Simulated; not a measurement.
# C7H8O2 at 8 levels of theory: results, times and hardware

C7H8O2 has 17 atoms, and is taken here with a charge of +1 and with spin multiplicity 2. A run at the CCSD(T)/def2-TZVPP level (391 basis functions) needed 5.6 min, on one NVIDIA H100 GPU and 2 threads of an AMD EPYC 7R13 (Zen 3).

Neighbour distances: C–O 1.35 to 1.37 Å, C–C 1.38 to 1.50 Å, O–H 0.96 Å, C–H 1.08 to 1.09 Å. Single points, run with an electronic-structure code. Settings: unrestricted. Each one ran with one NVIDIA H100 GPU and 2 threads of an AMD EPYC 7R13 (Zen 3).

| Method | Basis | Energy (hartree) | Correlation energy (hartree) | Wall time | Notes |
| --- | --- | --- | --- | --- | --- |
| PBE-D4 | def2-TZVPP (391 functions) | −421.40360 | – | 8.5 s |  |
| r²SCAN-D4 | def2-TZVPP (391 functions) | −421.67062 | – | 9.5 s |  |
| B3LYP-D4 | def2-TZVPP (391 functions) | −421.92107 | – | 7.0 s |  |
| PBE0-D4 | def2-TZVPP (391 functions) | −421.42090 | – | 9.0 s |  |
| ωB97M-V | def2-TZVPP (391 functions) | −421.73277 | – | 18 s |  |
| B2PLYP | def2-TZVPP (391 functions) | −421.54907 | – | 12 s | 9 frozen orbitals |
| MP2 | def2-QZVPP (753 functions) | −421.02895 | −1.64036 | 21 s | 9 frozen orbitals |
| CCSD(T) | def2-TZVPP (391 functions) | −421.02521 | −1.65462 | 5.6 min | 9 frozen orbitals |

No ratio to PBE-D4/def2-TZVPP is drawn for the higher levels, because of different settings or searches for a lower state.

The CCSD(T)/def2-TZVPP run was launched with `dft run in.yaml --threads 2 --pin off --events-out ev --progress --plain --max-ram 32768MiB --backend cuda --devices 0, --max-vram 18GiB`.

Times are wall-clock times, each measured once on a shared host, where other jobs can slow it. Other jobs may have used the GPU too. The times of the program are those of a development build of December 2026. Unless noted, its times include a search for a lower state from other starts. Results belong to these settings; their convergence is not shown here.
